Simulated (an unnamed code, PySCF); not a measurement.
How long does CCSD(T) take for C3H8BrGeN?

C3H8BrGeN (SMILES C=[C](C)[GeH]([NH2])[Br]) has 14 atoms, and is taken here as neutral and with spin multiplicity 1. A run at the CCSD(T)/def2-SVP level (160 basis functions) needed 70 s in the unnamed code, on 4 threads of an Arm Neoverse V1.

Neighbour distances include: Ge–Br 2.35 Å, Ge–N 1.82 Å, Ge–C 1.94 Å, C–C 1.34 to 1.50 Å. Single points, computed with the unnamed code. Each one ran with 4 threads of an Arm Neoverse V1.

Method   Basis                       Energy (hartree)  Correlation energy (hartree)  Wall time  Notes
MP2      def2-TZVPP (332 functions)  −4821.86041       −1.24635                      13 s       22 frozen orbitals
CCSD(T)  def2-SVP (160 functions)    −4820.95452       −1.11909                      70 s       22 frozen orbitals

No cost ratio is given, since the runs differ in settings.

Another geometry was used too. Neighbour distances include: Ge–Br 2.29 Å, Ge–N 1.82 Å, Ge–C 1.99 Å, C–C 1.32 to 1.49 Å. TDDFT calculation with polarisability, computed with PySCF 2.14.0 (with in-house routines). Settings: def2-SVPD (223 functions); density fitting; PBE0 (6 singlets and 2 triplets). Result: lowest singlet excitation 5.64 eV, HOMO–LUMO gap 6.88 eV.

Neighbour distances include: Ge–Br 2.29 Å, Ge–N 1.82 Å, Ge–C 1.99 Å, C–C 1.32 to 1.49 Å. Single point, run with the unnamed code. Settings: def2-SVP (160 functions); no search from other starts. r²SCAN-D4 took 3.0 s on 4 threads of an Arm Neoverse V1. Result: energy −4824.26316 hartree.

The CCSD(T)/def2-SVP run was launched with:
    dft run input.yaml --threads 4 --pin off --max-ram 7830MiB --events-out events.jsonl --progress --plain --runs-dir runs

Times are wall-clock times, each measured once on a shared host, where other jobs can slow it. The unnamed code was a development build of December 2026, and later builds may differ in speed. Unless noted, its times include a search for a lower state from other starts. Results belong to these settings; their convergence is not shown here.
